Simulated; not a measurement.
# Timings for Si2PF: HF and r²SCAN

Si2PF (SMILES FP1[Si]#[Si]1) has 4 atoms, and is taken here as neutral and with spin multiplicity 3, which need not be its ground state. A run at the r²SCAN-D4/def2-SVP level (68 basis functions) needed 2.7 s, on 1 thread of an Intel Xeon 6975P-C (Granite Rapids). Every run below took under ten seconds.

Neighbour distances: Si–P 2.31 to 2.32 Å, Si–Si 2.33 Å, P–F 1.70 Å. Single points, computed with an electronic-structure code. Settings: unrestricted. Each run used 1 thread of an Intel Xeon 6975P-C (Granite Rapids).

| Method | Basis | Energy (hartree) | Wall time | Notes |
| --- | --- | --- | --- | --- |
| r²SCAN-D4 | def2-SVP (68 functions) | −1019.60189 | 2.7 s | no search from other starts |
| HF | STO-3G (32 functions) | −1005.99231 | 1.3 s |  |

No ratio is drawn from the two times, since the runs differ in settings.

The r²SCAN-D4/def2-SVP run was launched with `dft run input.yaml --threads 1 --pin off --max-ram 2610MiB --events-out events.jsonl --progress --plain --runs-dir runs`.

Times are wall-clock times, each measured once on a shared host, where other jobs can slow it. The times of the program are those of a development build of December 2026. Unless noted, its times include a search for a lower state from other starts. Results belong to these settings; their convergence is not shown here.
